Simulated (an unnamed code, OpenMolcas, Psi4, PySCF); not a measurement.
AlOClF: results and run times by method

AlOClF (SMILES [O][Al]([F])[Cl]) has 4 atoms, and is taken here as neutral and with spin multiplicity 2.

Neighbour distances: Al–Cl 2.07 Å, Al–F 1.65 Å, Al–O 1.73 Å. Single points, run with the unnamed code. Settings: def2-TZVPP (146 functions); unrestricted. Each one ran with 1 thread of an Arm Neoverse V2.

Method     Energy (hartree)  Correlation energy (hartree)  Wall time  Notes
PBE        −877.40975        –                             10 s
r²SCAN     −877.78121        –                             26 s
HF         −875.97481        –                             19 s
CAM-B3LYP  −877.88882        –                             22 s
PBE0-D4    −877.47091        –                             18 s
ωB97M-V    −877.83503        –                             63 s
B2PLYP     −877.57198        –                             29 s       12 frozen orbitals
MP2        −876.66339        −0.68857                      15 s       12 frozen orbitals
RPA@PBE    −877.01541        −1.10022                      16 s       12 frozen orbitals

No ratio to PBE is drawn for the higher levels, because of searches for a lower state.

Another geometry was used too. Neighbour distances: Al–Cl 2.06 Å, Al–F 1.63 Å, Al–O 1.72 Å. Single points, computed with PySCF 2.14.0. Settings: unrestricted. Each one ran with 1 thread of an Intel Xeon Platinum 8488C (Sapphire Rapids).

Method   Basis                     Energy (hartree)  Correlation energy (hartree)  Dipole (D)  Notes
TPSS     6-31G** (64 functions)    −877.80461        –                             0.44        also forces
HF       def2-SVP (64 functions)   −875.50154        –                             0.52        also forces
PBE0     def2-SVP (64 functions)   −876.99809        –                             0.50        also forces
CCSD(T)  def2-SVPD (97 functions)  −876.10622        −0.58018                      –           12 frozen orbitals

No ratio to TPSS/6-31G** is drawn for PBE0/def2-SVP or CCSD(T)/def2-SVPD, since the runs differ in settings.

The geometry is the same as just above. Single points, computed with OpenMolcas 26.06. Settings: 6-311+G** (104 functions); unrestricted. Hardware for each run: 1 thread of an Arm Neoverse V2.

Method  Energy (hartree)  Dipole (D)  Notes
PBE     −877.37150        0.84        also forces
r²SCAN  −877.73979        0.61
HF      −875.93021        0.50        also forces
B3LYP   −877.90817        0.62        also forces

No ratio to PBE is drawn for r²SCAN or B3LYP, because of different settings or possibly different loads on the hosts.

The geometry is the same as just above. Single points, run with Psi4 1.11. Settings: unrestricted.

Method   Basis                        Energy (hartree)  Correlation energy (hartree)  Dipole (D)  Notes
BLYP     6-311+G** (104 functions)    −877.86473        –                             0.90        also forces
r²SCAN   6-311+G** (104 functions)    −877.73970        –                             0.62        also forces
ωB97M-V  6-311+G** (104 functions)    −877.79701        –                             0.54
B2PLYP   6-311+G** (104 functions)    −877.48878        –                             –           12 frozen orbitals; density fitting for correlation
MP2      aug-cc-pVDZ (100 functions)  −876.45435        −0.55462                      –           12 frozen orbitals; fitted SCF

The CCSD(T)/def2-SVPD run was launched with:
    OMP_NUM_THREADS=1 python job.py

Each time is the wall time of a single run on a host shared with other jobs, which makes it rough. The times of the unnamed code are those of a development build of December 2026. Unless noted, its times include a search for a lower state from other starts. The results hold for the settings shown, and need not be converged.
